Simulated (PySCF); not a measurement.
# What ωB97X and PBE0 cost for C8H10NO

C8H10NO (SMILES [O-]CNCc1ccccc1) has 20 atoms, and is taken here with a charge of −1 and with spin multiplicity 1. An NMR calculation at the PBE0/pcSseg-1 level (220 basis functions) took 40 s in PySCF, on 1 thread of an Arm Neoverse V1. Every run below took under a minute.

Neighbour distances include: C–O 1.31 Å, C–N 1.45 to 1.52 Å, C–C 1.39 to 1.51 Å, N–H 1.02 Å. NMR calculation, run with PySCF 2.14.0 (with in-house routines). Settings: pcSseg-1 (220 functions); density fitting. PBE0 took 40 s on 1 thread of an Arm Neoverse V1. Result: mean C shielding 65.3 ppm, mean H shielding 25.61 ppm, HOMO–LUMO gap 3.40 eV.

The geometry is the same as above. Single point, run with PySCF 2.14.0 (with in-house routines). Settings: ma-def2-SVP (230 functions); density fitting; continuum solvent, dichloromethane. ωB97X-D3(BJ) took 25 s on 1 thread of an Arm Neoverse V1. Result: energy −440.81622 hartree, HOMO–LUMO gap 9.14 eV.

Each time is the wall time of a single run on a host shared with other jobs, which makes it rough. The results hold for the settings shown, and need not be converged.
